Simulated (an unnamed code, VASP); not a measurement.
# The cost of calculations on CaCd2As2

The system is a crystal of composition CaCd2As2. A run at the HSE06 level (5 atoms, 6×6×2 k mesh) finished in 90 s in the unnamed code, on 4 threads of an Arm Neoverse V1.

Cell: 5 atoms, space group P-3m1, edges of 4.409, 4.409 and 7.192 Å, angles of 90°, 90° and 120°, 24.21 Å³ per atom. Single points with forces, stress and bands on a path, computed with the unnamed code. Settings: no spin polarisation.

| Method | Basis | k mesh | Gap (eV) | Pressure (GPa) | Largest force (eV/Å) | Wall time | Hardware | Notes |
| --- | --- | --- | --- | --- | --- | --- | --- | --- |
| PBE | PAW, 420 eV | 6×6×4 | 0.27 | 1.4 | 0.158 | 3.4 s | 4 threads, Arm Neoverse V1 | also fields on a grid |
| r²SCAN | PAW, 500 eV | 6×6×4 | 0.77 | 0.0 | 0.002 | 6.6 s | 4 threads, Arm Neoverse V1 |  |
| HSE06 | PAW, 420 eV | 6×6×2 | 0.96 | 0.3 | 0.018 | 90 s | 4 threads, Arm Neoverse V1 |  |
| HSE06 | PAW, 420 eV | 6×6×2 | 0.96 | 0.3 | 0.018 | 34 s | 1 × NVIDIA H100 + 2 threads, AMD EPYC 7R13 (Zen 3) |  |

No ratio to PBE is drawn for r²SCAN, HSE06 (CPU) or HSE06 (GPU), since the runs differ in hardware or settings.

Starting cell: 5 atoms, space group P-3m1, edges of 4.318, 4.318 and 7.047 Å, angles of 90°, 90° and 120°, 22.76 Å³ per atom. Relaxation of the atoms, computed with VASP 6.6.1. Settings: plane waves to 520 eV with PAW (As, Ca_sv, Cd); a 6×6×4 k mesh; no spin polarisation. r²SCAN result: gap 0.95 eV.

The HSE06 (CPU) run was launched with `dft run input.yaml --threads 4 --pin off --max-ram 4608MiB --backend cpu --events-out ev --progress --plain --runs-dir out`.

Times are wall-clock times, each measured once on a host shared with other jobs, which makes it rough. Other jobs may have used the GPU too. The unnamed code was a development build of December 2026, and later builds may differ in speed. Gaps are read on the k mesh, which can miss the band edges. The results hold for the settings shown, and need not be converged.
